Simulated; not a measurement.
# How long does CCSD(T) take for CH7BOSi2?

CH7BOSi2 (SMILES OB[SiH]1C[SiH2]1) has 12 atoms, and is taken here as neutral and with spin multiplicity 1. A run at the CCSD(T)/def2-TZVPP level (275 basis functions) needed 46 s, on 4 threads of an Intel Xeon 6975P-C (Granite Rapids). Every run below took under a minute.

Neighbour distances include: Si–Si 2.27 Å, Si–C 1.88 to 1.91 Å, B–Si 2.00 Å, B–O 1.35 Å. Single points, computed with an electronic-structure code. Each run used 4 threads of an Intel Xeon 6975P-C (Granite Rapids).

| Method | Basis | Energy (hartree) | Correlation energy (hartree) | HOMO–LUMO gap (eV) | Dipole (D) | Wall time | Notes |
| --- | --- | --- | --- | --- | --- | --- | --- |
| PBE-D4 | def2-TZVPP (275 functions) | −720.98202 | – | 3.30 | 1.69 | 1.7 s | also forces |
| r²SCAN-D4 | def2-TZVPP (275 functions) | −721.32334 | – | 3.71 | 1.69 | 2.6 s | also forces |
| B3LYP-D4 | def2-TZVPP (275 functions) | −721.51887 | – | 4.71 | 1.74 | 3.1 s | also forces |
| PBE0-D4 | def2-TZVPP (275 functions) | −721.05095 | – | 5.08 | – | 1.9 s |  |
| ωB97X-V | def2-TZVPP (275 functions) | −721.31729 | – | 9.25 | – | 4.5 s |  |
| B2PLYP | def2-TZVPP (275 functions) | −721.09254 | – | – | – | 3.6 s | 13 frozen orbitals |
| MP2 | def2-QZVPP (521 functions) | −720.25926 | −0.80780 | – | – | 15 s | 13 frozen orbitals |
| CCSD(T) | def2-TZVPP (275 functions) | −720.26817 | −0.84078 | – | – | 46 s | 13 frozen orbitals |

With matching settings and hardware, r²SCAN-D4/def2-TZVPP took about 1.5 times as long as PBE-D4/def2-TZVPP, and B3LYP-D4/def2-TZVPP about 1.8 times. No ratio to PBE-D4/def2-TZVPP is drawn for the other higher levels, since the runs differ in settings.

The CCSD(T)/def2-TZVPP run was launched with `dft run in.yaml --threads 4 --pin off --events-out ev --progress --plain --max-ram 10444MiB`.

Times are wall-clock times, each measured once on a host shared with other jobs, which makes it rough. The times of the program are those of a development build of December 2026. Unless noted, its times include a search for a lower state from other starts. The results hold for the settings shown, and need not be converged.
